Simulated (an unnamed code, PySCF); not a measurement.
Timings for C3H10Si2: r²SCAN, RPA@PBE and more

C3H10Si2 (SMILES C=CC([SiH3])[SiH3]) has 15 atoms, and is taken here as neutral and with spin multiplicity 1. A run at the RPA@PBE/aug-cc-pVTZ level (468 basis functions) finished in 20 s in the unnamed code, on 4 threads of an Arm Neoverse V2.

Neighbour distances: Si–C 1.91 Å, C–C 1.32 to 1.49 Å, Si–H 1.46 Å, C–H 1.08 to 1.10 Å. Single points, computed with the unnamed code. Each run used 2 threads of an AMD EPYC 9R45 (Zen 5).

Method     Basis                     Energy (hartree)  Wall time  Notes
r²SCAN-D4  def2-SVP (128 functions)  −698.88404        1.4 s      no search from other starts
HF         STO-3G (43 functions)     −689.21838        0.16 s

No ratio is drawn from the two times, since the runs differ in settings.

Another geometry was used too. Neighbour distances: Si–C 1.91 Å, C–C 1.32 to 1.49 Å, Si–H 1.46 to 1.47 Å, C–H 1.08 to 1.10 Å. TDDFT calculation with polarisability and fields on a grid, computed with PySCF 2.14.0 (with in-house routines). Settings: def2-SVPD (188 functions); density fitting; PBE0 (6 singlets and 2 triplets). Result: lowest singlet excitation 6.29 eV, HOMO–LUMO gap 7.01 eV.

Neighbour distances: Si–C 1.91 Å, C–C 1.32 to 1.49 Å, Si–H 1.46 to 1.47 Å, C–H 1.08 to 1.10 Å. Single point, run with the unnamed code. Settings: aug-cc-pVTZ (468 functions). RPA@PBE (13 frozen orbitals) took 20 s on 4 threads of an Arm Neoverse V2. Result: energy −698.65699 hartree, correlation energy −1.38553 hartree.

The RPA@PBE/aug-cc-pVTZ run was launched with:
    dft run input.yaml --threads 4 --pin off --max-ram 10800MiB --backend cpu --events-out ev --progress --plain --runs-dir out

Each time is the wall time of a single run on a host shared with other jobs, which makes it rough. The unnamed code was a development build of December 2026, and later builds may differ in speed. Unless noted, its times include a search for a lower state from other starts. Results belong to these settings; their convergence is not shown here.
